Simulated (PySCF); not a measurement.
# What PBE and CCSD(T) cost for Si2H4OF4

Si2H4OF4 has 11 atoms, and is taken here as neutral and with spin multiplicity 1. A run at the CCSD(T)/def2-SVP level (126 basis functions) needed 3.8 min in PySCF, on 2 threads of an Intel Xeon Platinum 8259CL (Cascade Lake).

Neighbour distances: Si–F 1.57 to 1.87 Å, Si–O 1.69 to 1.74 Å, Si–H 1.48 Å, O–H 1.16 Å. The geometry comes from a search for a transition state. Single points, computed with PySCF 2.14.0. Settings: density fitting. Each one ran with 2 threads of an Intel Xeon Platinum 8259CL (Cascade Lake).

| Method | Basis | Energy (hartree) | Correlation energy (hartree) | HOMO–LUMO gap (eV) | Dipole (D) | Wall time | Notes |
| --- | --- | --- | --- | --- | --- | --- | --- |
| PBE-D4 | def2-TZVPP (295 functions) | −1055.74393 | – | 7.12 | 4.15 | 32 s |  |
| SVWN5 | def2-TZVPP (295 functions) | −1051.13636 | – | 6.92 | 4.25 | 26 s |  |
| r²SCAN-D4 | def2-TZVPP (295 functions) | −1056.26132 | – | 7.95 | 4.23 | 50 s |  |
| B3LYP-D4 | def2-TZVPP (295 functions) | −1056.55953 | – | 9.07 | 4.34 | 24 s |  |
| PBE0-D4 | def2-TZVPP (295 functions) | −1055.80100 | – | 9.51 | 4.35 | 24 s |  |
| ωB97M-V | def2-TZVPP (295 functions) | −1056.34943 | – | 13.51 | 4.32 | 2.4 min |  |
| B2PLYP | def2-TZVPP (295 functions) | −1056.01388 | – | – | – | 26 s | 15 frozen orbitals |
| MP2 | def2-TZVPP (295 functions) | −1054.83399 | −1.50276 | – | – | 7.5 s | 15 frozen orbitals |
| CCSD(T) | def2-SVP (126 functions) | −1053.68234 | −1.19036 | – | – | 3.8 min | 15 frozen orbitals |

With matching settings and hardware, ωB97M-V/def2-TZVPP took about 4.5 times as long as PBE-D4/def2-TZVPP, B2PLYP/def2-TZVPP about 0.81 times and MP2/def2-TZVPP about 0.24 times. A ratio under one can come from fewer iterations or a quieter host. No ratio to PBE-D4/def2-TZVPP is drawn for PBE0-D4/def2-TZVPP or CCSD(T)/def2-SVP, because of different settings or possibly different loads on the hosts.

The CCSD(T)/def2-SVP run was launched with `python input.py`.

Times are wall-clock times, each measured once on a shared host, where other jobs can slow it. The results hold for the settings shown, and need not be converged.
